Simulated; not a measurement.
# CH9BSi2: results and run times by method

CH9BSi2 (SMILES C[SiH2][BH2-][SiH2+]) has 13 atoms, and is taken here as neutral and with spin multiplicity 1. A run at the r²SCAN-D4/def2-SVP level (109 basis functions) took 5.1 s, on 2 threads of an Intel Xeon at 2.5 GHz (Skylake/Cascade Lake). Every run below took under ten seconds.

Neighbour distances include: Si–C 1.91 Å, B–Si 1.91 to 2.01 Å, Si–H 1.48 to 1.49 Å, C–H 1.09 Å. Single points, computed with an electronic-structure code. Hardware for each run: 2 threads of an Intel Xeon at 2.5 GHz (Skylake/Cascade Lake).

| Method | Basis | Energy (hartree) | Wall time | Notes |
| --- | --- | --- | --- | --- |
| r²SCAN-D4 | def2-SVP (109 functions) | −646.96383 | 5.1 s | no search from other starts |
| HF | STO-3G (37 functions) | −638.17491 | 1.0 s |  |

No cost ratio is given, since the runs differ in settings.

The r²SCAN-D4/def2-SVP run was launched with `dft run input.yaml --threads 2 --pin off --max-ram 4350MiB --events-out events.jsonl --progress --plain --runs-dir runs`.

Times are wall-clock times, each measured once on a host shared with other jobs, which makes it rough. The program was a development build of December 2026, and later builds may differ in speed. Unless noted, its times include a search for a lower state from other starts. Results belong to these settings; their convergence is not shown here.
